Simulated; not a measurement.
# LiMg2 at 2 levels of theory: results, times and hardware

The system is a periodic cell of composition LiMg2. A relaxation of cell and atoms at the r²SCAN level (3 atoms, 14×14×14 k mesh) needed 7.8 min, on 1 thread of an Intel Xeon Platinum 8259CL (Cascade Lake). Every run below took under ten minutes.

Starting cell: 3 atoms, edges of 5.698, 5.698 and 3.465 Å, angles of 107.6°, 107.6° and 35.3°, 20.55 Å³ per atom. Relaxations of cell and atoms, run with an electronic-structure code. Settings: a 14×14×14 k mesh; no spin polarisation.

| Method | Basis | Relaxed volume (Å³/atom) | Gap (eV) | Wall time | Hardware |
| --- | --- | --- | --- | --- | --- |
| PBE-D3(BJ) | PAW, 420 eV | 19.50 | none | 1.8 min | 1 thread, Intel Xeon 6975P-C (Granite Rapids) |
| r²SCAN | PAW, 500 eV | 20.72 | none | 7.8 min | 1 thread, Intel Xeon Platinum 8259CL (Cascade Lake) |

No ratio is drawn from the two times, since the runs differ in hardware and settings.

The r²SCAN run was launched with `dft run input.yaml --threads 1 --pin off --max-ram 3072MiB --backend cpu --events-out ev --progress --plain --runs-dir out`.

Each time is the wall time of a single run on a host shared with other jobs, which makes it rough. The program was a development build of December 2026, and later builds may differ in speed. The results hold for the settings shown, and need not be converged.
